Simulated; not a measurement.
# VS: results and run times by method

VS has 2 atoms, and is taken here as neutral and with spin multiplicity 4, which need not be its ground state. A geometry optimisation at the PBE0/def2-TZVP level (82 basis functions) finished in 98 s, on 1 thread of an Intel Xeon Platinum 8259CL (Cascade Lake). Every run below took under five minutes.

Neighbour distances at the start: V–S 2.50 Å. Geometry optimisation, run with an electronic-structure code. Settings: def2-TZVP (82 functions); unrestricted. PBE0 took 98 s on 1 thread of an Intel Xeon Platinum 8259CL (Cascade Lake). Result: energy −1341.82819 hartree, dipole 5.80 D.

⟨S²⟩ of the unrestricted determinant reaches 3.93, against 3.75 for a pure spin state.

Another geometry was used too. Neighbour distances: V–S 2.01 Å. Single point, run with an electronic-structure code. Settings: def2-TZVPP (106 functions); unrestricted. HF took 43 s on 1 thread of an AMD EPYC 7R13 (Zen 3). Result: energy −1340.42476 hartree.

⟨S²⟩ of the unrestricted determinant reaches 4.11, against 3.75 for a pure spin state.

The PBE0/def2-TZVP run was launched with `dft run in.yaml --threads 1 --pin off --events-out ev --progress --plain --max-ram 2176MiB`.

Each time is the wall time of a single run on a host shared with other jobs, which makes it rough. The times of the program are those of a development build of December 2026. Unless noted, its times include a search for a lower state from other starts. Results belong to these settings; their convergence is not shown here.
